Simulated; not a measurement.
# GaAlHCl at 12 levels of theory: results, times and hardware

GaAlHCl has 4 atoms, and is taken here with a charge of +1 and with spin multiplicity 2. A run at the CCSDT(Q)/cc-pVDZ level (68 basis functions) took 63 s, on 1 thread of an Arm Neoverse V2.

Neighbour distances: Ga–Cl 2.17 Å, Ga–Al 2.48 Å, Ga–H 1.57 Å. Single points, run with an electronic-structure code. Hardware for each run: 1 thread of an Arm Neoverse V2.

| Method | Basis | Energy (hartree) | Correlation energy (hartree) | Wall time | Notes |
| --- | --- | --- | --- | --- | --- |
| PBE | cc-pVDZ (68 functions) | −2627.17436 | – | 2.7 s | unrestricted |
| r²SCAN | cc-pVDZ (68 functions) | −2627.71762 | – | 8.0 s | unrestricted; also forces |
| HF | cc-pVDZ (68 functions) | −2624.99847 | – | 2.5 s | unrestricted |
| B3LYP | cc-pVDZ (68 functions) | −2627.87704 | – | 3.9 s | unrestricted |
| r²SCAN0 | cc-pVDZ (68 functions) | −2627.68641 | – | 11 s | unrestricted |
| r²SCANh | cc-pVDZ (68 functions) | −2627.70472 | – | 8.5 s | unrestricted |
| B2PLYP | cc-pVDZ (68 functions) | −2627.11123 | – | 6.0 s | 24 frozen orbitals; unrestricted |
| MP2 | cc-pVDZ (68 functions) | −2625.22893 | −0.23486 | 5.5 s | 19 frozen orbitals; restricted open-shell; also forces |
| RPA@PBE | cc-pVDZ (68 functions) | −2625.36033 | −0.40525 | 4.1 s | 24 frozen orbitals; unrestricted |
| CCSD(T) | cc-pVDZ (68 functions) | −2625.25042 | −0.25195 | 17 s | 24 frozen orbitals; unrestricted; also forces |
| CCSDT | 6-31G (57 functions) | −2641.62707 | −0.12276 | 15 s | 24 frozen orbitals; restricted open-shell; scalar-relativistic |
| CCSDT(Q) | cc-pVDZ (68 functions) | −2625.25211 | −0.25363 | 63 s | 24 frozen orbitals; unrestricted |

No ratio to PBE/cc-pVDZ is drawn for the higher levels, because of different settings or searches for a lower state. CCSDT(Q)/cc-pVDZ lies 1.69 millihartree below CCSD(T)/cc-pVDZ.

The CCSDT(Q)/cc-pVDZ run was launched with `dft run in.yaml --threads 1 --pin off --events-out ev --progress --plain --max-ram 2393MiB`.

Times are wall-clock times, each measured once on a shared host, where other jobs can slow it. The times of the program are those of a development build of December 2026. Unless noted, its times include a search for a lower state from other starts. Results belong to these settings; their convergence is not shown here.
